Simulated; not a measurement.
# How long does CCSD(T) take for GaBH3SeSF?

GaBH3SeSF (SMILES [F][GaH][B](S)[SeH]) has 8 atoms, and is taken here as neutral and with spin multiplicity 1. A run at the CCSD(T)/def2-TZVPP level (242 basis functions) needed 77 s, on 4 threads of an AMD EPYC 9R45 (Zen 5). Every run below took under five minutes.

Neighbour distances include: Ga–F 1.78 Å, B–Se 1.93 Å, Ga–B 2.08 Å, B–S 1.78 Å. Single points, run with an electronic-structure code. Each run used 4 threads of an AMD EPYC 9R45 (Zen 5).

| Method | Basis | Energy (hartree) | Correlation energy (hartree) | HOMO–LUMO gap (eV) | Dipole (D) | Wall time | Notes |
| --- | --- | --- | --- | --- | --- | --- | --- |
| LDA | def2-TZVPP (242 functions) | −4842.51262 | – | 3.12 | – | 0.60 s |  |
| BLYP-D4 | def2-TZVPP (242 functions) | −4851.35502 | – | 3.15 | – | 0.95 s |  |
| B97M-V | def2-TZVPP (242 functions) | −4850.32459 | – | 3.56 | – | 3.0 s |  |
| r²SCAN-D4 | def2-TZVPP (242 functions) | −4851.15308 | – | 3.56 | 1.89 | 1.9 s | also forces |
| BHLYP-D4 | def2-TZVPP (242 functions) | −4851.17415 | – | 6.69 | – | 1.7 s |  |
| HSE06-D4 | def2-TZVPP (242 functions) | −4850.44433 | – | 4.22 | – | 1.9 s |  |
| PBE0-D4 | def2-TZVPP (242 functions) | −4850.45540 | – | 4.98 | – | 1.6 s |  |
| PBE-QIDH | def2-TZVPP (242 functions) | −4849.69221 | – | – | – | 2.8 s | 25 frozen orbitals |
| MP2 | def2-QZVPP (452 functions) | −4848.37570 | −1.62555 | – | – | 9.5 s | 25 frozen orbitals |
| RPA@PBE | def2-TZVPP (242 functions) | −4848.16923 | −1.61367 | – | – | 2.1 s | 25 frozen orbitals |
| CCSD(T) | def2-TZVPP (242 functions) | −4847.74308 | −1.09718 | – | – | 77 s | 25 frozen orbitals |

At the same numerical settings on the same kind of machine, PBE-QIDH/def2-TZVPP took about as long as B97M-V/def2-TZVPP, RPA@PBE/def2-TZVPP about 0.72 times as long and CCSD(T)/def2-TZVPP about 26 times as long. A ratio under one can come from fewer iterations or a quieter host. No ratio to B97M-V/def2-TZVPP is drawn for MP2/def2-QZVPP, since the runs differ in settings.

The CCSD(T)/def2-TZVPP run was launched with `dft run in.yaml --threads 4 --pin off --events-out ev --progress --plain --max-ram 10444MiB`.

Each time is the wall time of a single run on a host shared with other jobs, which makes it rough. The program was a development build of December 2026, and later builds may differ in speed. Unless noted, its times include a search for a lower state from other starts. The results hold for the settings shown, and need not be converged.
